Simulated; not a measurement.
NiAl31As32: results and run times by method

The system is a supercell of composition NiAl31As32. A run at the HSE06 level (64 atoms, 1×1×1 shifted k mesh) took 1.7 min, on one NVIDIA GB300 GPU and 8 threads of an Arm Neoverse V2. Every run below took under five minutes.

Cell: 64 atoms, edges of 11.348 Å, angles of 90°, 22.83 Å³ per atom. Single point with forces, populations and analysis of states, computed with an electronic-structure code. Settings: plane waves to 420 eV with PAW; a 1×1×1 shifted k mesh; spin-polarised; symmetry off. HSE06 took 1.7 min on one NVIDIA GB300 GPU and 8 threads of an Arm Neoverse V2. Result: largest force 0.469 eV/Å.

At one k point in this cell, the results of HSE06 may be off.

Starting cell: 64 atoms, edges of 11.348 Å, angles of 90°, 22.83 Å³ per atom. Its atoms' positions may differ from those above. Relaxation of the atoms, run with an electronic-structure code. Further output: populations. Settings: plane waves to 420 eV with PAW; a 1×1×1 shifted k mesh; spin-polarised; symmetry off. PBEsol took 11 s on one NVIDIA GB300 GPU and 8 threads of an Arm Neoverse V2. Result: gap 0.16 eV, net moment 3.00 μB.

The HSE06 run was launched with:
    dft run in.yaml --threads 8 --pin off --max-ram 118750MiB --runs-dir r --events-out ev --progress --plain --backend cuda --devices 0,

Each time is the wall time of a single run on a host shared with other jobs, which makes it rough. Other jobs may have used the GPU too. The times of the program are those of a development build of December 2026. With spin, its times can include a search for a lower state. Gaps lie between the cell's highest filled and lowest empty level on the k mesh. The results hold for the settings shown, and need not be converged.
